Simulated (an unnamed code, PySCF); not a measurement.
# C5H9N3: results and run times by method

C5H9N3 (SMILES CCc1n[nH]c(C)n1) has 17 atoms, and is taken here as neutral and with spin multiplicity 1. A run at the CCSD(T)/def2-SVP level (157 basis functions) took 14 s in the unnamed code, on 4 threads of an AMD EPYC 9R45 (Zen 5).

Neighbour distances include: N–N 1.35 Å, C–N 1.33 to 1.37 Å, C–C 1.49 to 1.53 Å, N–H 1.02 Å. Single points, run with the unnamed code. Hardware for each run: 4 threads of an AMD EPYC 9R45 (Zen 5).

| Method | Basis | Energy (hartree) | Correlation energy (hartree) | Wall time | Notes |
| --- | --- | --- | --- | --- | --- |
| MP2 | def2-TZVPP (374 functions) | −359.49481 | −1.43954 | 3.9 s | 8 frozen orbitals |
| CCSD(T) | def2-SVP (157 functions) | −358.93649 | −1.28172 | 14 s | 8 frozen orbitals |

No cost ratio is given, since the runs differ in settings.

Another geometry was used too. Neighbour distances include: N–N 1.34 Å, C–N 1.31 to 1.36 Å, C–C 1.48 to 1.53 Å, N–H 1.01 Å. NMR calculation with field gradients, computed with PySCF 2.14.0 (with in-house routines). Settings: pcSseg-1 (181 functions); density fitting; PBE0. Result: mean C shielding 109.9 ppm, mean H shielding 28.79 ppm, HOMO–LUMO gap 7.56 eV.

Neighbour distances include: N–N 1.34 Å, C–N 1.31 to 1.36 Å, C–C 1.48 to 1.53 Å, N–H 1.01 Å. Single point, computed with the unnamed code. Settings: def2-SVP (157 functions); no search from other starts. r²SCAN-D4 took 0.68 s on 4 threads of an AMD EPYC 9R45 (Zen 5). Result: energy −359.73984 hartree.

The CCSD(T)/def2-SVP run was launched with `dft run input.yaml --threads 4 --pin off --max-ram 7830MiB --events-out events.jsonl --progress --plain --runs-dir runs`.

Each time is the wall time of a single run on a host shared with other jobs, which makes it rough. The unnamed code was a development build of December 2026, and later builds may differ in speed. Unless noted, its times include a search for a lower state from other starts. Results belong to these settings; their convergence is not shown here.
